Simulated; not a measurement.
# MgIn2Se4 at 2 levels of theory: results, times and hardware

The system is a crystal of composition MgIn2Se4. A relaxation of cell and atoms at the r²SCAN+rVV10 level (7 atoms, 6×4×4 k mesh) took 3.4 min, on 4 threads of an Intel Xeon at 2.5 GHz (Skylake/Cascade Lake). Every run below took under five minutes.

Starting cell: 7 atoms, space group P2/m, edges of 3.901, 6.704 and 6.740 Å, angles of 108.2°, 90° and 90°, 23.92 Å³ per atom. Relaxation of cell and atoms, run with an electronic-structure code. Settings: plane waves to 500 eV with PAW; a 6×4×4 k mesh; no spin polarisation. r²SCAN+rVV10 took 3.4 min on 4 threads of an Intel Xeon at 2.5 GHz (Skylake/Cascade Lake). Result: relaxed volume 23.98 Å³/atom, gap 0.05 eV.

Starting cell: 7 atoms, space group P-1, edges of 3.952, 6.753 and 7.683 Å, angles of 106.9°, 91.1° and 93.4°, 27.95 Å³ per atom. Relaxation of cell and atoms, computed with an electronic-structure code. Settings: plane waves to 420 eV with PAW; a 6×4×4 k mesh; no spin polarisation. PBEsol took 3.2 min on 4 threads of an Intel Xeon at 2.5 GHz (Skylake/Cascade Lake). Result: relaxed volume 23.92 Å³/atom, no gap.

The r²SCAN+rVV10 run was launched with `dft run input.yaml --threads 4 --pin off --max-ram 4608MiB --backend cpu --events-out ev --progress --plain --runs-dir out`.

Times are wall-clock times, each measured once on a shared host, where other jobs can slow it. The program was a development build of December 2026, and later builds may differ in speed. Gaps are read on the k mesh, which can miss the band edges. The results hold for the settings shown, and need not be converged.
